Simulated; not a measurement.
# CHLiSe at 2 levels of theory: results, times and hardware

CHLiSe has 4 atoms, and is taken here as neutral and with spin multiplicity 1. A run at the r²SCAN-D4/def2-SVP level (60 basis functions) took 1.8 s, on 1 thread of an Arm Neoverse V1.

Neighbour distances: C–Se 1.81 Å, Li–Se 2.31 Å, C–H 1.14 Å. Single points, run with an electronic-structure code. Hardware for each run: 1 thread of an Arm Neoverse V1.
- r²SCAN-D4 (def2-SVP, 60 functions; no search from other starts): 1.8 s; energy −2447.33652 hartree
- HF (STO-3G, 29 functions): 0.16 s; energy −2418.77295 hartree

No cost ratio is given, since the runs differ in settings.

The r²SCAN-D4/def2-SVP run was launched with `dft run input.yaml --threads 1 --pin off --max-ram 2610MiB --events-out events.jsonl --progress --plain --runs-dir runs`.

Times are wall-clock times, each measured once on a shared host, where other jobs can slow it. The program was a development build of December 2026, and later builds may differ in speed. Unless noted, its times include a search for a lower state from other starts. The results hold for the settings shown, and need not be converged.
